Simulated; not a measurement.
# Timings for Ta2N: PBE, HSE06 and more

The system is a crystal of composition Ta2N. A run at the HSE06 level (9 atoms, 6×6×4 k mesh) needed 48 s, on 8 threads of an Intel Xeon Platinum 8259CL (Cascade Lake). Every run below took under five minutes.

Cell: 9 atoms, space group P-31m, edges of 5.264, 5.264 and 4.913 Å, angles of 90°, 90° and 120°, 13.10 Å³ per atom. Single points with forces and stress, computed with an electronic-structure code. Settings: no spin polarisation.

| Method | Basis | k mesh | Gap (eV) | Pressure (GPa) | Largest force (eV/Å) | Wall time | Hardware |
| --- | --- | --- | --- | --- | --- | --- | --- |
| PBEsol | PAW (an earlier set), 420 eV | 12×12×12 | none | 0.0 | 0.013 | 11 s | 4 threads, Intel Xeon 6975P-C (Granite Rapids) |
| r²SCAN | PAW (an earlier set), 500 eV | 9×9×8 | none | 4.5 | 0.115 | 10 s | 4 threads, Intel Xeon 6975P-C (Granite Rapids) |
| HSE06 | PAW (an earlier set), 420 eV | 6×6×4 | none | 2.4 | 0.123 | 48 s | 8 threads, Intel Xeon Platinum 8259CL (Cascade Lake) |

No ratio to PBEsol is drawn for r²SCAN or HSE06, since the runs differ in hardware or settings.

Starting cell: 9 atoms, space group P-31m, edges of 5.297, 5.297 and 4.939 Å, angles of 90°, 90° and 120°, 13.33 Å³ per atom. Relaxations of cell and atoms, computed with an electronic-structure code. Settings: a 12×12×8 k mesh; no spin polarisation. Each one ran with 2 threads of an AMD EPYC 7R43 (Zen 3).

| Method | Basis | Relaxed volume (Å³/atom) | Gap (eV) | Wall time |
| --- | --- | --- | --- | --- |
| PBE | PAW, 420 eV | 13.47 | none | 2.2 min |
| r²SCAN | PAW, 500 eV | 13.28 | none | 3.8 min |

No ratio is drawn from the two times, since the runs differ in settings.

The HSE06 run was launched with `dft run input.yaml --threads 8 --pin off --max-ram 22528MiB --backend cpu --events-out ev --progress --plain --runs-dir out`.

Times are wall-clock times, each measured once on a host shared with other jobs, which makes it rough. The times of the program are those of a development build of December 2026. Results belong to these settings; their convergence is not shown here.
